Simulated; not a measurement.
# C: results and run times by method

The system is a periodic cell of composition C. A run at the HSE06 level (64 atoms, 1×1×1 shifted k mesh) finished in 46 s, on one NVIDIA H100 GPU and 2 threads of an AMD EPYC 7R13 (Zen 3). Every run below took under a minute.

Cell: 64 atoms, space group P1, edges of 7.108 Å, angles of 90°, 5.61 Å³ per atom. Single points with forces, populations and analysis of states, run with an electronic-structure code. Settings: plane waves to 420 eV with PAW; a 1×1×1 shifted k mesh; no spin polarisation; symmetry off. Each one ran with one NVIDIA H100 GPU and 2 threads of an AMD EPYC 7R13 (Zen 3).

| Method | Gap (eV) | Largest force (eV/Å) | Wall time |
| --- | --- | --- | --- |
| PBE | 4.50 | 12.624 | 7.8 s |
| HSE06 | – | 13.164 | 46 s |

No cost ratio is given, because of a GPU on a shared host. At one k point in this cell, the results of HSE06 may be off. The forces show that the atoms are well away from equilibrium. A busy host probably lengthened the runs of PBE and HSE06.

The HSE06 run was launched with `dft run in.yaml --threads 2 --pin off --max-ram 30400MiB --runs-dir r --events-out ev --progress --plain --backend cuda --devices 0, --max-vram 18GiB`.

Each time is the wall time of a single run on a host shared with other jobs, which makes it rough. Other jobs may have used the GPU too. The times of the program are those of a development build of December 2026. Gaps are read on the k mesh, which can miss the band edges. The 1×1×1 mesh is coarse, and a denser one would cost more. The results hold for the settings shown, and need not be converged.
